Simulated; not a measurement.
# C3HBrFNS at 3 levels of theory: results, times and hardware

C3HBrFNS (SMILES Fc1nc(Br)cs1) has 8 atoms, and is taken here as neutral and with spin multiplicity 1. A run at the CCSD(T)/def2-SVP level (125 basis functions) finished in 41 s, on 2 threads of an Arm Neoverse V1. Every run below took under a minute.

Neighbour distances include: C–Br 1.88 Å, C–S 1.74 Å, C–F 1.31 Å, C–N 1.29 to 1.36 Å. Single points, run with an electronic-structure code. Each one ran with 2 threads of an Arm Neoverse V1.
- MP2 (def2-TZVPP, 259 functions; 19 frozen orbitals): 15 s; energy −3239.45874 hartree, correlation energy −1.35574 hartree
- CCSD(T) (def2-SVP, 125 functions; 19 frozen orbitals): 41 s; energy −3238.47395 hartree, correlation energy −1.14904 hartree

No cost ratio is given, since the runs differ in settings.

Another geometry was used too. Neighbour distances include: C–Br 1.87 Å, C–S 1.72 to 1.75 Å, C–F 1.31 Å, C–N 1.28 to 1.35 Å. Single point, run with an electronic-structure code. Settings: def2-SVP (125 functions); no search from other starts. r²SCAN-D4 took 4.2 s on 2 threads of an Arm Neoverse V1. Result: energy −3241.03539 hartree, HOMO–LUMO gap 4.45 eV.

The CCSD(T)/def2-SVP run was launched with `dft run input.yaml --threads 2 --pin off --max-ram 5220MiB --events-out events.jsonl --progress --plain --runs-dir runs`.

Times are wall-clock times, each measured once on a host shared with other jobs, which makes it rough. The program was a development build of December 2026, and later builds may differ in speed. Unless noted, its times include a search for a lower state from other starts. Results belong to these settings; their convergence is not shown here.
